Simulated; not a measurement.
# GaSiH3O4F2: results and run times by method

GaSiH3O4F2 has 11 atoms, and is taken here as neutral and with spin multiplicity 1. A run at the r²SCAN-D4/def2-SVP level (149 basis functions) finished in 4.2 s, on 2 threads of an Arm Neoverse V2. Every run below took under ten seconds.

Neighbour distances include: Ga–Si 2.66 Å, Ga–O 1.72 to 2.28 Å, Si–F 1.58 Å, Si–O 1.57 to 1.65 Å. Single points, computed with an electronic-structure code. Each one ran with 2 threads of an Arm Neoverse V2.

| Method | Basis | Energy (hartree) | HOMO–LUMO gap (eV) | Wall time | Notes |
| --- | --- | --- | --- | --- | --- |
| r²SCAN-D4 | def2-SVP (149 functions) | −2716.06461 | 6.44 | 4.2 s | no search from other starts |
| HF | STO-3G (60 functions) | −2679.84885 | – | 0.50 s |  |

No ratio is drawn from the two times, since the runs differ in settings.

The r²SCAN-D4/def2-SVP run was launched with `dft run input.yaml --threads 2 --pin off --max-ram 6090MiB --events-out events.jsonl --progress --plain --runs-dir runs`.

Each time is the wall time of a single run on a shared host, where other jobs can slow it. The program was a development build of December 2026, and later builds may differ in speed. Unless noted, its times include a search for a lower state from other starts. The results hold for the settings shown, and need not be converged.
